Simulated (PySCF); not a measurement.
# What WP04 and PBE0 cost for C4H5FO2

C4H5FO2 (SMILES CC(=O)OC=CF) has 12 atoms, and is taken here as neutral and with spin multiplicity 1. An NMR calculation at the PBE0/pcSseg-1 level (144 basis functions) took 14 s in PySCF, on 1 thread of an Arm Neoverse V2. Every run below took under a minute.

Neighbour distances: C–F 1.34 Å, C–O 1.20 to 1.37 Å, C–C 1.32 to 1.50 Å, C–H 1.08 to 1.09 Å. NMR calculations with field gradients, computed with PySCF 2.14.0 (with in-house routines). Settings: pcSseg-1 (144 functions); density fitting. Hardware for each run: 1 thread of an Arm Neoverse V2.
- PBE0 (also fields on a grid): 14 s; mean C shielding 66.0 ppm, mean H shielding 27.23 ppm, HOMO–LUMO gap 6.84 eV
- WP04 (continuum solvent, chloroform): 11 s; mean C shielding 51.1 ppm, mean H shielding 27.45 ppm, HOMO–LUMO gap 5.73 eV

No cost ratio is given, since the runs differ in settings.

Each time is the wall time of a single run on a host shared with other jobs, which makes it rough. Results belong to these settings; their convergence is not shown here.
